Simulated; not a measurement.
# How long does CCSDT(Q) take for WN?

WN has 2 atoms, and is taken here with a charge of +1 and with spin multiplicity 1. A run at the CCSDT(Q)/def2-TZVPP level (87 basis functions) finished in 20 s, on one NVIDIA H100 GPU and 2 threads of an AMD EPYC 7R13 (Zen 3). Every run below took under a minute.

Neighbour distances: W–N 1.65 Å. Single points, run with an electronic-structure code. Settings: core potential.

| Method | Basis | Energy (hartree) | Correlation energy (hartree) | Wall time | Hardware | Notes |
| --- | --- | --- | --- | --- | --- | --- |
| PBE | def2-SVP (46 functions) | −121.34977 | – | 6.0 s | 1 thread, Intel Xeon 6975P-C (Granite Rapids) | unrestricted |
| r²SCAN | def2-SVP (46 functions) | −121.36827 | – | 12 s | 1 thread, Intel Xeon 6975P-C (Granite Rapids) | unrestricted |
| HF | def2-SVP (46 functions) | −120.39306 | – | 2.6 s | 1 thread, Intel Xeon 6975P-C (Granite Rapids) | unrestricted |
| B3LYP | def2-SVP (46 functions) | −121.38409 | – | 4.8 s | 1 thread, Intel Xeon 6975P-C (Granite Rapids) | unrestricted |
| PBE0 | def2-SVP (46 functions) | −121.28417 | – | 3.5 s | 1 thread, Intel Xeon 6975P-C (Granite Rapids) | unrestricted |
| ωB97M-V | def2-SVP (46 functions) | −121.24806 | – | 12 s | 1 thread, Intel Xeon 6975P-C (Granite Rapids) | unrestricted |
| B2PLYP | def2-SVP (46 functions) | −121.13208 | – | 8.0 s | 1 thread, Intel Xeon 6975P-C (Granite Rapids) | 5 frozen orbitals; unrestricted |
| RPA@PBE | def2-SVP (46 functions) | −120.82252 | −0.46160 | 8.5 s | 1 thread, Intel Xeon 6975P-C (Granite Rapids) | 5 frozen orbitals; unrestricted |
| CCSD(T) | def2-TZVP (71 functions) | −120.98206 | −0.59348 | 7.5 s | 1 thread, Intel Xeon 6975P-C (Granite Rapids) | 1 frozen orbital; no search from other starts; also forces |
| CCSDT(Q) | def2-SVP (46 functions) | −120.70364 | −0.34169 | 9.5 s | 1 thread, Intel Xeon 6975P-C (Granite Rapids) | 5 frozen orbitals |
| CCSDT(Q) | def2-TZVPP (87 functions) | −120.84242 | −0.39963 | 20 s | 1 × NVIDIA H100 + 2 threads, AMD EPYC 7R13 (Zen 3) | 5 frozen orbitals |

No ratio to PBE/def2-SVP is drawn for the higher levels, because of different hardware or settings or searches for a lower state. ⟨S²⟩ of the unrestricted determinant reaches 1.43, against 0.00 for a pure spin state.

The CCSDT(Q)/def2-TZVPP run was launched with `dft run in.yaml --threads 2 --pin off --events-out ev --progress --plain --max-ram 16896MiB --backend cuda --devices 0, --max-vram 18GiB`.

Each time is the wall time of a single run on a shared host, where other jobs can slow it. Other jobs may have used the GPU too. The program was a development build of December 2026, and later builds may differ in speed. Unless noted, its times include a search for a lower state from other starts. The results hold for the settings shown, and need not be converged.
